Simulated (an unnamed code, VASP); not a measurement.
GaAl3As4: results and run times by method

The system is a crystal of composition GaAl3As4. A run at the HSE06 level (8 atoms, 4×4×2 k mesh) finished in 14 min in the unnamed code, on 4 threads of an Intel Xeon at 2.5 GHz (Skylake/Cascade Lake).

Cell: 8 atoms, space group Cm, edges of 6.951, 6.951 and 6.948 Å, angles of 99.6°, 99.6° and 33.6°, 22.86 Å³ per atom. Single points with forces, stress and bands on a path, computed with the unnamed code. Settings: no spin polarisation. Hardware for each run: 4 threads of an Intel Xeon at 2.5 GHz (Skylake/Cascade Lake).

Method  Basis        k mesh  Gap (eV)  Pressure (GPa)  Largest force (eV/Å)  Wall time  Notes
PBE     PAW, 420 eV  6×6×4   1.39      2.1             0.058                 43 s
r²SCAN  PAW, 500 eV  6×6×4   1.78      0.0             0.004                 59 s       also fields on a grid
HSE06   PAW, 420 eV  4×4×2   2.07      0.3             0.047                 14 min
PBE0    PAW, 420 eV  4×4×2   2.72      0.1             0.037                 8.9 min    also fields on a grid

No ratio to PBE is drawn for r²SCAN, HSE06 or PBE0, since the runs differ in settings.

The cell is the same as above. Single points with forces and stress, computed with VASP 6.6.1. Settings: no spin polarisation.

Method  Basis                       k mesh  Gap (eV)  Pressure (GPa)  Largest force (eV/Å)  Notes
PBE     PAW (Al, As, Ga_d), 520 eV  6×6×4   1.39      2.3             0.061
r²SCAN  PAW (Al, As, Ga_d), 550 eV  6×6×4   1.77      0.0             0.016
PBE0    PAW (Al, As, Ga_d), 520 eV  4×4×2   2.74      −0.1            0.045                 PRECFOCK = Fast

Starting cell: 8 atoms, space group Cm, edges of 7.021, 7.021 and 7.017 Å, angles of 99.6°, 99.6° and 33.6°, 23.55 Å³ per atom. Relaxation of cell and atoms, computed with the unnamed code. Settings: plane waves to 500 eV with PAW; a 6×6×4 k mesh; no spin polarisation. r²SCAN took 2.9 min on 4 threads of an Intel Xeon at 2.5 GHz (Skylake/Cascade Lake). Result: relaxed volume 22.86 Å³/atom, gap 1.78 eV.

The HSE06 run was launched with:
    dft run input.yaml --threads 4 --pin off --max-ram 6451MiB --backend cpu --events-out ev --progress --plain --runs-dir out

Each time is the wall time of a single run on a host shared with other jobs, which makes it rough. The times of the unnamed code are those of a development build of December 2026. Gaps are read on the k mesh, which can miss the band edges. The results hold for the settings shown, and need not be converged.
